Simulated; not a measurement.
# BSi2ClF at 2 levels of theory: results, times and hardware

BSi2ClF has 5 atoms, and is taken here as neutral and with spin multiplicity 2. A run at the r²SCAN-D4/def2-SVP level (82 basis functions) took 5.7 s, on 1 thread of an Intel Xeon Platinum 8488C (Sapphire Rapids). Every run below took under ten seconds.

Neighbour distances: Si–Cl 2.49 to 2.51 Å, B–Si 1.96 Å, B–F 1.37 Å. Single points, run with an electronic-structure code. Settings: unrestricted. Each one ran with 1 thread of an Intel Xeon Platinum 8488C (Sapphire Rapids).
- r²SCAN-D4 (def2-SVP, 82 functions; no search from other starts): 5.7 s; energy −1163.27568 hartree
- HF (STO-3G, 37 functions): 2.4 s; energy −1148.14805 hartree

No cost ratio is given, since the runs differ in settings. ⟨S²⟩ of the unrestricted determinant reaches 1.21, against 0.75 for a pure spin state.

The r²SCAN-D4/def2-SVP run was launched with `dft run input.yaml --threads 1 --pin off --max-ram 2610MiB --events-out events.jsonl --progress --plain --runs-dir runs`.

Each time is the wall time of a single run on a shared host, where other jobs can slow it. The times of the program are those of a development build of December 2026. Unless noted, its times include a search for a lower state from other starts. The results hold for the settings shown, and need not be converged.
